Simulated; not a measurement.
# C10H18O4 at 2 levels of theory: results, times and hardware

C10H18O4 has 32 atoms, and is taken here with a charge of +1 and with spin multiplicity 2. A run at the PBE0-D4/def2-SVP level (286 basis functions) needed 19 s, on 4 threads of an Arm Neoverse V2, building on an earlier run. Every run below took under a minute.

Neighbour distances: C–O 1.24 to 1.48 Å, C–C 1.50 to 1.53 Å, C–H 1.10 to 1.13 Å. Single points, computed with an electronic-structure code. Settings: def2-SVP (286 functions); unrestricted; no search from other starts; started from an earlier run. Each run used 4 threads of an Arm Neoverse V2.

| Method | Energy (hartree) | Wall time |
| --- | --- | --- |
| PBE-D4 | −691.21490 | 11 s |
| PBE0-D4 | −691.23692 | 19 s |

No ratio is drawn from the two times, because of a start from an earlier run.

The PBE0-D4 run was launched with `dft run in.yaml --threads 4 --pin off --events-out ev --progress --plain --max-ram 6963MiB`.

Each time is the wall time of a single run on a host shared with other jobs, which makes it rough. The program was a development build of December 2026, and later builds may differ in speed. The results hold for the settings shown, and need not be converged.
